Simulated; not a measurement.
# B2GeH at 9 levels of theory: results, times and hardware

B2GeH has 4 atoms, and is taken here with a charge of +1 and with spin multiplicity 1. A run at the RPA@PBE/cc-pVTZ level (117 basis functions) needed 36 s, on 1 thread of an AMD EPYC 7R13 (Zen 3). Every run below took under five minutes.

Neighbour distances: B–Ge 1.87 to 2.13 Å, B–B 1.56 Å, B–H 1.18 Å. Single points, computed with an electronic-structure code.

| Method | Basis | Energy (hartree) | Correlation energy (hartree) | Wall time | Hardware | Notes |
| --- | --- | --- | --- | --- | --- | --- |
| PBE | cc-pVTZ (117 functions) | −2126.48818 | – | 27 s | 1 thread, AMD EPYC 7R13 (Zen 3) | unrestricted |
| r²SCAN | cc-pVTZ (117 functions) | −2126.83745 | – | 63 s | 1 thread, AMD EPYC 7R13 (Zen 3) | unrestricted |
| HF | cc-pVTZ (117 functions) | −2124.92959 | – | 26 s | 1 thread, AMD EPYC 7R13 (Zen 3) | unrestricted |
| B3LYP | cc-pVTZ (117 functions) | −2126.93272 | – | 34 s | 1 thread, AMD EPYC 7R13 (Zen 3) | unrestricted |
| PBE0 | cc-pVTZ (117 functions) | −2126.54309 | – | 22 s | 1 thread, AMD EPYC 7R13 (Zen 3) | unrestricted |
| ωB97M-V | cc-pVTZ (117 functions) | −2126.73525 | – | 2.0 min | 1 thread, AMD EPYC 7R13 (Zen 3) | unrestricted |
| B2PLYP | cc-pVTZ (117 functions) | −2126.41187 | – | 67 s | 1 thread, AMD EPYC 7R13 (Zen 3) | 16 frozen orbitals; unrestricted |
| MP2 | def2-mTZVP (77 functions) | −2125.18179 | −0.34283 | 31 s | 1 thread, Intel Xeon at 2.5 GHz | 11 frozen orbitals; also forces |
| RPA@PBE | cc-pVTZ (117 functions) | −2125.34494 | −0.47060 | 36 s | 1 thread, AMD EPYC 7R13 (Zen 3) | 16 frozen orbitals; unrestricted |

No ratio to PBE/cc-pVTZ is drawn for the higher levels, because of different hardware or settings or searches for a lower state. ⟨S²⟩ of the unrestricted determinant reaches 1.36, against 0.00 for a pure spin state.

The RPA@PBE/cc-pVTZ run was launched with `dft run in.yaml --threads 1 --pin off --events-out ev --progress --plain --max-ram 4096MiB --backend cpu`.

Each time is the wall time of a single run on a shared host, where other jobs can slow it. The program was a development build of December 2026, and later builds may differ in speed. Unless noted, its times include a search for a lower state from other starts. Results belong to these settings; their convergence is not shown here.
